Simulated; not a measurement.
# How long does CCSD(T) take for MgZnBH?

MgZnBH has 4 atoms, and is taken here as neutral and with spin multiplicity 1. A run at the CCSD(T)/def2-TZVPP level (141 basis functions) needed 45 s, on 2 threads of an Arm Neoverse N1. Every run below took under a minute.

Neighbour distances: Mg–Zn 3.18 Å, Zn–B 2.11 Å, Mg–B 2.41 Å, Mg–H 1.72 Å. Single points, computed with an electronic-structure code. Settings: def2-TZVPP (141 functions). Hardware for each run: 2 threads of an Arm Neoverse N1.

| Method | Energy (hartree) | Correlation energy (hartree) | HOMO–LUMO gap (eV) | Wall time | Notes |
| --- | --- | --- | --- | --- | --- |
| PBE-D4 | −2004.33753 | – | – | 3.5 s |  |
| r²SCAN-D4 | −2004.69930 | – | – | 6.5 s |  |
| B3LYP-D4 | −2004.84938 | – | – | 3.7 s |  |
| PBE0-D4 | −2004.37030 | – | 2.20 | 3.7 s |  |
| ωB97M-V | −2004.63531 | – | – | 14 s |  |
| CCSD(T) | −2003.31217 | −0.80366 | – | 45 s | 11 frozen orbitals |

At the same numerical settings on the same kind of machine, r²SCAN-D4 took about 1.9 times as long as PBE-D4, ωB97M-V about 4.0 times and CCSD(T) about 13 times.

The CCSD(T) run was launched with `dft run in.yaml --threads 2 --pin off --events-out ev --progress --plain --max-ram 4352MiB`.

Times are wall-clock times, each measured once on a host shared with other jobs, which makes it rough. The program was a development build of December 2026, and later builds may differ in speed. Unless noted, its times include a search for a lower state from other starts. The results hold for the settings shown, and need not be converged.
